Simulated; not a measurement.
# C5H5OPS: results and run times by method

C5H5OPS (SMILES Oc1cccpc1S) has 13 atoms, and is taken here as neutral and with spin multiplicity 1. A run at the CCSD(T)/def2-SVP level (145 basis functions) needed 44 s, on 2 threads of an Arm Neoverse V2. Every run below took under a minute.

Neighbour distances include: C–S 1.81 Å, C–P 1.73 to 1.75 Å, C–O 1.34 Å, C–C 1.39 to 1.41 Å. Single points, run with an electronic-structure code. Hardware for each run: 2 threads of an Arm Neoverse V2.

| Method | Basis | Energy (hartree) | Correlation energy (hartree) | HOMO–LUMO gap (eV) | Dipole (D) | Wall time | Notes |
| --- | --- | --- | --- | --- | --- | --- | --- |
| PBE0 | def2-SVPD (214 functions) | −1007.32362 | – | 5.14 | 1.17 | 11 s | also forces |
| MP2 | def2-TZVPP (340 functions) | −1006.83412 | −1.34941 | – | – | 18 s | 16 frozen orbitals |
| CCSD(T) | def2-SVP (145 functions) | −1006.10507 | −1.17920 | – | – | 44 s | 16 frozen orbitals |

No ratio to PBE0/def2-SVPD is drawn for MP2/def2-TZVPP or CCSD(T)/def2-SVP, since the runs differ in settings.

Another geometry was used too. Neighbour distances include: C–S 1.79 Å, C–P 1.73 to 1.75 Å, C–O 1.35 Å, C–C 1.38 to 1.39 Å. Single point, run with an electronic-structure code. Settings: def2-SVP (145 functions); no search from other starts. r²SCAN-D4 took 3.3 s on 2 threads of an Arm Neoverse V2. Result: energy −1007.67286 hartree, HOMO–LUMO gap 3.43 eV.

The CCSD(T)/def2-SVP run was launched with `dft run input.yaml --threads 2 --pin off --max-ram 5220MiB --events-out events.jsonl --progress --plain --runs-dir runs`.

Each time is the wall time of a single run on a host shared with other jobs, which makes it rough. The times of the program are those of a development build of December 2026. Unless noted, its times include a search for a lower state from other starts. Results belong to these settings; their convergence is not shown here.
